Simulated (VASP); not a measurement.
# What LDA and r²SCAN cost for Rb3Cd

The system is a crystal of composition Rb3Cd. A relaxation of cell and atoms at the r²SCAN level (4 atoms, 4×4×4 k mesh) needed 13 min in VASP, with 1 MPI rank on an Intel Xeon.

Starting cell: 4 atoms, space group Fm-3m, edges of 7.072 Å, angles of 60°, 62.54 Å³ per atom. Relaxations of cell and atoms, run with VASP 6.6.1. Settings: a 4×4×4 k mesh; no spin polarisation.

| Method | Basis | Relaxed volume (Å³/atom) | Gap (eV) | Wall time | Hardware |
| --- | --- | --- | --- | --- | --- |
| LDA | PAW (Cd, Rb_sv), 600 eV | 50.14 | none | 3.6 min | 1 MPI rank, Intel Xeon Platinum 8481C (Sapphire Rapids) |
| PBEsol | PAW (Cd, Rb_sv), 600 eV | 56.23 | none | 3.7 min | 1 MPI rank, Intel Xeon Platinum 8481C (Sapphire Rapids) |
| r²SCAN | PAW (Cd, Rb_sv), 550 eV | 59.29 | none | 13 min | 1 MPI rank, Intel Xeon |

No ratio to LDA is drawn for r²SCAN, since the runs differ in hardware and settings. The time of r²SCAN includes a first relaxation with PBE, which took 55 s.

Each step of the r²SCAN run was launched with `mpirun -np 1 vasp_std > vasp.out`.

Each time is the wall time of a single run on a shared host, where other jobs can slow it. The results hold for the settings shown, and need not be converged.
